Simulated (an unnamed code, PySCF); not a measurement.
# C6H5FSi at 4 levels of theory: results, times and hardware

C6H5FSi (SMILES C#CC1=CC=C[SiH]1F) has 13 atoms, and is taken here as neutral and with spin multiplicity 1. A run at the CCSD(T)/def2-SVP level (141 basis functions) finished in 33 s in the unnamed code, on 4 threads of an Arm Neoverse V1.

Neighbour distances include: Si–F 1.63 Å, Si–C 1.87 to 1.89 Å, C–C 1.22 to 1.48 Å, Si–H 1.48 Å. Single points, run with the unnamed code. Each one ran with 4 threads of an Arm Neoverse V1.

| Method | Basis | Energy (hartree) | Correlation energy (hartree) | Wall time | Notes |
| --- | --- | --- | --- | --- | --- |
| MP2 | def2-TZVPP (329 functions) | −619.88479 | −1.28233 | 13 s | 12 frozen orbitals |
| CCSD(T) | def2-SVP (141 functions) | −619.23917 | −1.12706 | 33 s | 12 frozen orbitals |

No ratio is drawn from the two times, since the runs differ in settings.

Another geometry was used too. Neighbour distances include: Si–F 1.62 Å, Si–C 1.88 to 1.90 Å, C–C 1.20 to 1.45 Å, Si–H 1.45 Å. NMR calculation with field gradients and a triplet excitation, run with PySCF 2.14.0 (with in-house routines). Settings: pcSseg-1 (168 functions); density fitting; PBE0. Result: mean C shielding 59.2 ppm, mean H shielding 25.89 ppm, HOMO–LUMO gap 4.14 eV.

Neighbour distances include: Si–F 1.62 Å, Si–C 1.88 to 1.90 Å, C–C 1.20 to 1.45 Å, Si–H 1.45 Å. Single point, run with the unnamed code. Settings: def2-SVP (141 functions); no search from other starts. r²SCAN-D4 took 1.4 s on 2 threads of an Intel Xeon 6975P-C (Granite Rapids). Result: energy −620.38985 hartree, HOMO–LUMO gap 2.62 eV.

The CCSD(T)/def2-SVP run was launched with `dft run input.yaml --threads 4 --pin off --max-ram 7830MiB --events-out events.jsonl --progress --plain --runs-dir runs`.

Each time is the wall time of a single run on a host shared with other jobs, which makes it rough. The times of the unnamed code are those of a development build of December 2026. Unless noted, its times include a search for a lower state from other starts. Results belong to these settings; their convergence is not shown here.
